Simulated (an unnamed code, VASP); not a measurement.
# How long does HSE06 take for In3Ga3P6?

The system is an interface cell of composition In3Ga3P6. A run at the HSE06+SOC level (12 atoms, 4×3×1 k mesh) finished in 45 s in the unnamed code, on one NVIDIA H100 GPU and 2 threads of an AMD EPYC 7R13 (Zen 3).

Cell: 12 atoms, edges of 4.156, 5.878 and 11.798 Å, angles of 90°. Single point with forces, populations and analysis of states, computed with the unnamed code. Settings: plane waves to 420 eV with fully relativistic PAW; a 4×3×1 k mesh; noncollinear spin. HSE06+SOC took 45 s on one NVIDIA H100 GPU and 2 threads of an AMD EPYC 7R13 (Zen 3). Result: gap 1.26 eV, largest force 0.073 eV/Å.

Another structure of this composition: 12 atoms, edges of 4.149, 4.149 and 19.429 Å, angles of 90°, 90° and 120°. Single point with forces, stress and fields on a grid, run with VASP 6.6.1. Settings: plane waves to 400 eV with PAW (Ga_d, In_d, P); a 6×6×1 k mesh; no spin polarisation; PBEsol. Result: gap 0.14 eV, largest force 0.021 eV/Å.

The HSE06+SOC run was launched with `dft run in.yaml --threads 2 --pin off --max-ram 19000MiB --runs-dir r --events-out ev --progress --plain --backend cuda --devices 0, --max-vram 18GiB`.

Times are wall-clock times, each measured once on a shared host, where other jobs can slow it. Other jobs may have used the GPU too. The times of the unnamed code are those of a development build of December 2026. With spin, its times can include a search for a lower state. Gaps lie between the cell's highest filled and lowest empty level on the k mesh. Results belong to these settings; their convergence is not shown here.
